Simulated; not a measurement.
# WH3F5: results and run times by method

WH3F5 has 9 atoms, and is taken here as neutral and with spin multiplicity 1. A geometry optimisation at the B3LYP/def2-SVP level (117 basis functions) took 18 s, on 4 threads of an Arm Neoverse V1. Every run below took under a minute.

Neighbour distances at the start: W–F 1.86 Å, W–H 1.69 Å, H–H 0.72 Å. No bond of normal length joins WHF5 and H2, which come within 2.13 Å. Geometry optimisation, run with an electronic-structure code. Settings: def2-SVP (117 functions); core potential. B3LYP took 18 s on 4 threads of an Arm Neoverse V1. Result: energy −567.91008 hartree, dipole 0.54 D.

Neighbour distances at the start: W–F 1.84 to 1.85 Å, W–H 1.66 Å, H–H 0.71 Å. No bond of normal length joins WHF5 and H2, which come within 2.13 Å. Geometry optimisation, computed with an electronic-structure code. Settings: def2-SVP (117 functions); core potential. HF took 42 s on 2 threads of an Arm Neoverse V1. Result: energy −565.00592 hartree, dipole 1.28 D.

The B3LYP run was launched with `dft run input.yaml --threads 4 --pin off --max-ram 5120MiB --backend cpu --events-out ev --progress --plain --runs-dir out`.

Each time is the wall time of a single run on a host shared with other jobs, which makes it rough. The program was a development build of December 2026, and later builds may differ in speed. Unless noted, its times include a search for a lower state from other starts. Results belong to these settings; their convergence is not shown here.
